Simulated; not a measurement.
What BLYP and CCSD(T) cost for CH4N2Sn

CH4N2Sn has 8 atoms, and is taken here as neutral and with spin multiplicity 1. A run at the CCSD(T)/def2-TZVPP level (199 basis functions) finished in 1.9 min, on 2 threads of an Arm Neoverse V2.

Neighbour distances include: Sn–N 2.07 to 2.09 Å, Sn–C 2.41 Å, C–N 1.29 to 1.37 Å, Sn–H 1.71 Å. Single points, computed with an electronic-structure code. Settings: core potential. Each one ran with 2 threads of an Arm Neoverse V2.

Method     Basis                       Energy (hartree)  Correlation energy (hartree)  HOMO–LUMO gap (eV)  Dipole (D)  Wall time  Notes
BLYP-D4    def2-TZVPP (199 functions)  −364.23899        –                             3.30                –           2.6 s
revPBE-D4  def2-TZVPP (199 functions)  −364.35043        –                             3.40                –           2.1 s
B97M-V     def2-TZVPP (199 functions)  −364.31341        –                             3.71                –           9.0 s
r²SCAN-D4  def2-TZVPP (199 functions)  −364.32473        –                             3.87                2.88        5.5 s      also forces
HF         def2-TZVP (167 functions)   −362.44459        –                             –                   3.11        2.0 s      also forces
HSE06-D4   def2-TZVPP (199 functions)  −364.15139        –                             4.59                –           3.2 s
LC-ωPBE    def2-TZVPP (199 functions)  −364.25792        –                             10.04               –           2.8 s
PBE0-D4    def2-TZVPP (199 functions)  −364.16091        –                             5.35                –           3.0 s
B2PLYP     def2-TZVPP (199 functions)  −363.99646        –                             –                   –           6.0 s      7 frozen orbitals
MP2        def2-QZVPP (373 functions)  −363.60049        −1.14481                      –                   –           18 s       7 frozen orbitals
RPA@PBE    def2-TZVPP (199 functions)  −363.74672        −1.36080                      –                   –           6.5 s      7 frozen orbitals
CCSD(T)    def2-TZVPP (199 functions)  −363.38684        −0.94056                      –                   –           1.9 min    7 frozen orbitals

With matching settings and hardware, B2PLYP/def2-TZVPP took about 2.3 times as long as BLYP-D4/def2-TZVPP, RPA@PBE/def2-TZVPP about 2.5 times and CCSD(T)/def2-TZVPP about 45 times. No ratio to BLYP-D4/def2-TZVPP is drawn for r²SCAN-D4/def2-TZVPP or MP2/def2-QZVPP, since the runs differ in settings.

The CCSD(T)/def2-TZVPP run was launched with:
    dft run in.yaml --threads 2 --pin off --events-out ev --progress --plain --max-ram 4352MiB

Each time is the wall time of a single run on a host shared with other jobs, which makes it rough. The program was a development build of December 2026, and later builds may differ in speed. Unless noted, its times include a search for a lower state from other starts. Results belong to these settings; their convergence is not shown here.
